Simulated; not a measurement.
The cost of calculations on Ga32As31

The system is a supercell of composition Ga32As31 with a charge of +2 per cell. A run at the HSE06 level (63 atoms, 1×1×1 shifted k mesh) took 3.2 min, on one NVIDIA GB300 GPU and 8 threads of an Arm Neoverse V2.

Cell: 63 atoms, edges of 11.320 Å, angles of 90°, 23.02 Å³ per atom. Single point with forces, populations and analysis of states, computed with an electronic-structure code. Settings: plane waves to 420 eV with PAW; a 1×1×1 shifted k mesh; spin-polarised; symmetry off. HSE06 took 3.2 min on one NVIDIA GB300 GPU and 8 threads of an Arm Neoverse V2. Result: largest force 0.122 eV/Å.

At one k point in this cell, the results of HSE06 may be off.

Starting cell: 63 atoms, edges of 11.320 Å, angles of 90°, 23.02 Å³ per atom. Its atoms' positions may differ from those above. Relaxation of the atoms, computed with an electronic-structure code. Further output: populations. Settings: plane waves to 420 eV with PAW; a 1×1×1 shifted k mesh; spin-polarised; symmetry off. PBEsol took 19 s on one NVIDIA GB300 GPU and 8 threads of an Arm Neoverse V2. Result: no gap, net moment 0.70 μB.

The HSE06 run was launched with:
    dft run in.yaml --threads 8 --pin off --max-ram 118750MiB --runs-dir r --events-out ev --progress --plain --backend cuda --devices 0,

Each time is the wall time of a single run on a shared host, where other jobs can slow it. Other jobs may have used the GPU too. The program was a development build of December 2026, and later builds may differ in speed. With spin, its times can include a search for a lower state. The 1×1×1 mesh is coarse, and a denser one would cost more. Results belong to these settings; their convergence is not shown here.
